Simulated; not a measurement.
# What ωB97X-V and B2GP-PLYP cost for C4H9N

C4H9N has 14 atoms, and is taken here with a charge of −1 and with spin multiplicity 2. A run at the B2GP-PLYP/def2-TZVPP level (281 basis functions) needed 56 s, on 4 threads of an Arm Neoverse V1. Every run below took under five minutes.

Neighbour distances: C–N 1.37 to 1.44 Å, C–C 1.34 Å, C–H 1.08 to 1.10 Å. Single points, run with an electronic-structure code. Settings: unrestricted. Hardware for each run: 4 threads of an Arm Neoverse V1.
- ωB97X-V (def2-TZVPD, 266 functions; also forces): 1.7 min; energy −212.51779 hartree
- B2GP-PLYP (def2-TZVPP, 281 functions; 5 frozen orbitals): 56 s; energy −212.30628 hartree

No cost ratio is given, since the runs differ in settings.

The B2GP-PLYP/def2-TZVPP run was launched with `dft run in.yaml --threads 4 --pin off --events-out ev --progress --plain --max-ram 10444MiB`.

Each time is the wall time of a single run on a host shared with other jobs, which makes it rough. The times of the program are those of a development build of December 2026. Unless noted, its times include a search for a lower state from other starts. Results belong to these settings; their convergence is not shown here.
